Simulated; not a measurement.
# BSiNH4S at 6 levels of theory: results, times and hardware

BSiNH4S has 8 atoms, and is taken here as neutral and with spin multiplicity 1. A run at the CCSD(T)/def2-TZVPP level (202 basis functions) took 75 s, on 2 threads of an Intel Xeon Platinum 8259CL (Cascade Lake). Every run below took under five minutes.

Neighbour distances include: N–S 1.77 Å, B–S 1.85 Å, Si–N 2.05 Å, B–Si 1.95 Å. Single points, computed with an electronic-structure code. Settings: def2-TZVPP (202 functions). Hardware for each run: 2 threads of an Intel Xeon Platinum 8259CL (Cascade Lake).
- PBE-D4: 4.1 s; energy −769.27820 hartree
- r²SCAN-D4: 8.0 s; energy −769.59107 hartree
- B3LYP-D4: 6.0 s; energy −769.74709 hartree
- PBE0-D4: 6.5 s; energy −769.34180 hartree, HOMO–LUMO gap 4.28 eV
- ωB97M-V: 13 s; energy −769.61847 hartree
- CCSD(T) (12 frozen orbitals): 75 s; energy −768.59581 hartree, correlation energy −0.68741 hartree

At the same numerical settings on the same kind of machine, r²SCAN-D4 took about 2.0 times as long as PBE-D4, ωB97M-V about 3.2 times and CCSD(T) about 18 times.

The CCSD(T) run was launched with `dft run in.yaml --threads 2 --pin off --events-out ev --progress --plain --max-ram 4352MiB`.

Each time is the wall time of a single run on a host shared with other jobs, which makes it rough. The program was a development build of December 2026, and later builds may differ in speed. Unless noted, its times include a search for a lower state from other starts. The results hold for the settings shown, and need not be converged.
